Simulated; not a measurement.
C2H5GeNa at 2 levels of theory: results, times and hardware

C2H5GeNa has 9 atoms, and is taken here as neutral and with spin multiplicity 1. A run at the r²SCAN-D4/def2-SVP level (100 basis functions) took 3.3 s, on 2 threads of an Intel Xeon at 2.5 GHz (Skylake/Cascade Lake). Every run below took under ten seconds.

Neighbour distances include: Ge–C 2.01 to 2.41 Å, Na–C 2.37 Å, C–C 1.52 Å, Ge–H 1.66 Å. Single points, computed with an electronic-structure code. Each one ran with 2 threads of an Intel Xeon at 2.5 GHz (Skylake/Cascade Lake).

Method     Basis                     Energy (hartree)  Wall time  Notes
r²SCAN-D4  def2-SVP (100 functions)  −2317.98593       3.3 s      no search from other starts
HF         STO-3G (42 functions)     −2289.19750       0.61 s

No cost ratio is given, since the runs differ in settings.

The r²SCAN-D4/def2-SVP run was launched with:
    dft run input.yaml --threads 2 --pin off --max-ram 4350MiB --events-out events.jsonl --progress --plain --runs-dir runs

Times are wall-clock times, each measured once on a host shared with other jobs, which makes it rough. The program was a development build of December 2026, and later builds may differ in speed. Unless noted, its times include a search for a lower state from other starts. The results hold for the settings shown, and need not be converged.
